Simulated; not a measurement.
# AlSiHO3: results and run times by method

AlSiHO3 (SMILES O=[SiH][O][Al+][O-]) has 6 atoms, and is taken here as neutral and with spin multiplicity 1. A run at the r²SCAN-D4/def2-SVP level (83 basis functions) finished in 4.2 s, on 1 thread of an AMD EPYC (Zen 3). Every run below took under ten seconds.

Neighbour distances: Si–O 1.50 to 1.64 Å, Al–O 1.57 to 1.67 Å, Si–H 1.44 Å. Single points, run with an electronic-structure code. Hardware for each run: 1 thread of an AMD EPYC (Zen 3).

| Method | Basis | Energy (hartree) | HOMO–LUMO gap (eV) | Wall time | Notes |
| --- | --- | --- | --- | --- | --- |
| r²SCAN-D4 | def2-SVP (83 functions) | −757.76162 | 3.67 | 4.2 s | no search from other starts |
| HF | STO-3G (34 functions) | −746.62303 | – | 0.70 s |  |

No ratio is drawn from the two times, since the runs differ in settings.

The r²SCAN-D4/def2-SVP run was launched with `dft run input.yaml --threads 1 --pin off --max-ram 2610MiB --events-out events.jsonl --progress --plain --runs-dir runs`.

Times are wall-clock times, each measured once on a host shared with other jobs, which makes it rough. The times of the program are those of a development build of December 2026. Unless noted, its times include a search for a lower state from other starts. Results belong to these settings; their convergence is not shown here.
